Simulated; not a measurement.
How long does CCSD(T) take for CH2Cl2Si2?

CH2Cl2Si2 (SMILES [Si]=C[SiH](Cl)Cl) has 7 atoms, and is taken here as neutral and with spin multiplicity 1. A run at the CCSD(T)/def2-SVP level (96 basis functions) took 9.0 s, on 1 thread of an Arm Neoverse V2.

Neighbour distances: Si–Cl 2.07 to 2.16 Å, Si–C 1.75 to 1.79 Å, Si–H 1.48 Å, C–H 1.10 Å. Single points, computed with an electronic-structure code. Each one ran with 1 thread of an Arm Neoverse V2.

Method   Basis                       Energy (hartree)  Correlation energy (hartree)  HOMO–LUMO gap (eV)  Dipole (D)  Wall time  Notes
PBE0     def2-TZVPD (233 functions)  −1538.21073       –                             5.06                1.54        25 s       also forces
MP2      def2-TZVPP (227 functions)  −1536.75402       −0.75202                      –                   –           13 s       21 frozen orbitals
CCSD(T)  def2-SVP (96 functions)     −1536.07292       −0.63682                      –                   –           9.0 s      21 frozen orbitals

No ratio to PBE0/def2-TZVPD is drawn for MP2/def2-TZVPP or CCSD(T)/def2-SVP, since the runs differ in settings.

Another geometry was used too. Neighbour distances: Si–Cl 2.04 Å, Si–C 1.77 to 1.85 Å, Si–H 1.46 Å, C–H 1.09 Å. Single point, computed with an electronic-structure code. Settings: def2-SVP (96 functions); no search from other starts. r²SCAN-D4 took 3.6 s on 1 thread of an Arm Neoverse V2. Result: energy −1538.09633 hartree, HOMO–LUMO gap 2.47 eV.

The CCSD(T)/def2-SVP run was launched with:
    dft run input.yaml --threads 1 --pin off --max-ram 2610MiB --events-out events.jsonl --progress --plain --runs-dir runs

Times are wall-clock times, each measured once on a shared host, where other jobs can slow it. The times of the program are those of a development build of December 2026. Unless noted, its times include a search for a lower state from other starts. The results hold for the settings shown, and need not be converged.
